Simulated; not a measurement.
# How long does r²SCAN take for AlSnGeH5F?

AlSnGeH5F has 9 atoms, and is taken here with a charge of +1 and with spin multiplicity 1. A run at the r²SCAN-D4/def2-SVP level (115 basis functions) took 3.9 s, on 2 threads of an Arm Neoverse V2. Every run below took under ten seconds.

Neighbour distances include: Al–Ge 2.76 Å, Al–F 1.71 Å, Sn–H 2.02 Å, Ge–H 1.67 Å. No bond of normal length joins AlGeH4F and SnH, which come within 2.70 Å. Single points, computed with an electronic-structure code. Hardware for each run: 2 threads of an Arm Neoverse V2.

| Method | Basis | Energy (hartree) | HOMO–LUMO gap (eV) | Wall time | Notes |
| --- | --- | --- | --- | --- | --- |
| r²SCAN-D4 | def2-SVP (115 functions) | −2635.86525 | 1.65 | 3.9 s | no search from other starts; core potential |
| HF | STO-3G (64 functions) | −8354.66842 | – | 0.70 s |  |

No ratio is drawn from the two times, since the runs differ in settings.

The r²SCAN-D4/def2-SVP run was launched with `dft run input.yaml --threads 2 --pin off --max-ram 4350MiB --events-out events.jsonl --progress --plain --runs-dir runs`.

Times are wall-clock times, each measured once on a host shared with other jobs, which makes it rough. The program was a development build of December 2026, and later builds may differ in speed. Unless noted, its times include a search for a lower state from other starts. Results belong to these settings; their convergence is not shown here.
